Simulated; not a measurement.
# The cost of calculations on KSrI3

The system is a crystal of composition KSrI3. A relaxation of cell and atoms at the r²SCAN+rVV10 level (5 atoms, 4×4×4 k mesh) finished in 3.7 min, on 2 threads of an Intel Xeon at 2.5 GHz (Skylake/Cascade Lake).

Starting cell: 5 atoms, space group R3m, edges of 6.384 Å, angles of 88.2°, 51.96 Å³ per atom. Relaxation of cell and atoms, computed with an electronic-structure code. Settings: plane waves to 500 eV with PAW; a 4×4×4 k mesh; no spin polarisation. r²SCAN+rVV10 took 3.7 min on 2 threads of an Intel Xeon at 2.5 GHz (Skylake/Cascade Lake). Result: relaxed volume 52.60 Å³/atom, gap 3.92 eV.

Starting cell: 5 atoms, space group R3m, edges of 6.055 Å, angles of 89.8°, 44.39 Å³ per atom. Relaxation of cell and atoms, run with an electronic-structure code. Further output: fields on a grid. Settings: plane waves to 420 eV with PAW; a 4×4×4 k mesh; no spin polarisation. PBEsol took 2.0 min on 2 threads of an Intel Xeon at 2.5 GHz (Skylake/Cascade Lake). Result: relaxed volume 51.96 Å³/atom, gap 3.47 eV.

The r²SCAN+rVV10 run was launched with `dft run input.yaml --threads 2 --pin off --max-ram 2211MiB --backend cpu --events-out ev --progress --plain --runs-dir out`.

Times are wall-clock times, each measured once on a shared host, where other jobs can slow it. The times of the program are those of a development build of December 2026. Gaps are read on the k mesh, which can miss the band edges. The results hold for the settings shown, and need not be converged.
